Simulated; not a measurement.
# How long does PBE0 take for AlSi2H6F?

AlSi2H6F (SMILES [F][Al]([SiH3])[SiH3]) has 10 atoms, and is taken here as neutral and with spin multiplicity 3, which need not be its ground state. A run at the PBE0/def2-TZVPD level (223 basis functions) took 13 s, on 2 threads of an Arm Neoverse V2. Every run below took under a minute.

Neighbour distances: Al–Si 2.46 Å, Al–F 1.68 Å, Si–H 1.49 to 1.50 Å. Single point, run with an electronic-structure code. Settings: def2-TZVPD (223 functions); unrestricted. PBE0 took 13 s on 2 threads of an Arm Neoverse V2. Result: energy −924.41507 hartree.

Another geometry was used too. Neighbour distances: Al–Si 2.43 Å, Al–F 1.67 Å, Si–H 1.48 Å. Single point, computed with an electronic-structure code. Settings: def2-SVP (98 functions); unrestricted; no search from other starts. r²SCAN-D4 took 2.8 s on 2 threads of an Arm Neoverse V2. Result: energy −924.32491 hartree.

The PBE0/def2-TZVPD run was launched with `dft run input.yaml --threads 2 --pin off --max-ram 4350MiB --events-out events.jsonl --progress --plain --runs-dir runs`.

Times are wall-clock times, each measured once on a shared host, where other jobs can slow it. The program was a development build of December 2026, and later builds may differ in speed. Unless noted, its times include a search for a lower state from other starts. The results hold for the settings shown, and need not be converged.
